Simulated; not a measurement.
# CH3NaSi at 6 levels of theory: results, times and hardware

CH3NaSi has 6 atoms, and is taken here as neutral and with spin multiplicity 1. A run at the CCSD(T)/def2-TZVPP level (147 basis functions) finished in 20 s, on 2 threads of an Arm Neoverse V1. Every run below took under a minute.

Neighbour distances: Na–Si 2.72 Å, Si–C 1.73 Å, Si–H 1.51 Å, C–H 1.09 Å. Single points, computed with an electronic-structure code. Settings: def2-TZVPP (147 functions). Each one ran with 2 threads of an Arm Neoverse V1.
- PBE-D4: 1.8 s; energy −491.34863 hartree
- r²SCAN-D4: 4.0 s; energy −491.58122 hartree
- B3LYP-D4: 2.6 s; energy −491.71076 hartree
- PBE0-D4: 2.2 s; energy −491.39205 hartree, HOMO–LUMO gap 3.40 eV
- ωB97M-V: 8.5 s; energy −491.60185 hartree
- CCSD(T) (7 frozen orbitals): 20 s; energy −490.87641 hartree, correlation energy −0.51578 hartree

With matching settings and hardware, r²SCAN-D4 took about 2.2 times as long as PBE-D4, ωB97M-V about 4.7 times and CCSD(T) about 11 times.

The CCSD(T) run was launched with `dft run in.yaml --threads 2 --pin off --events-out ev --progress --plain --max-ram 4352MiB`.

Times are wall-clock times, each measured once on a shared host, where other jobs can slow it. The times of the program are those of a development build of December 2026. Unless noted, its times include a search for a lower state from other starts. The results hold for the settings shown, and need not be converged.
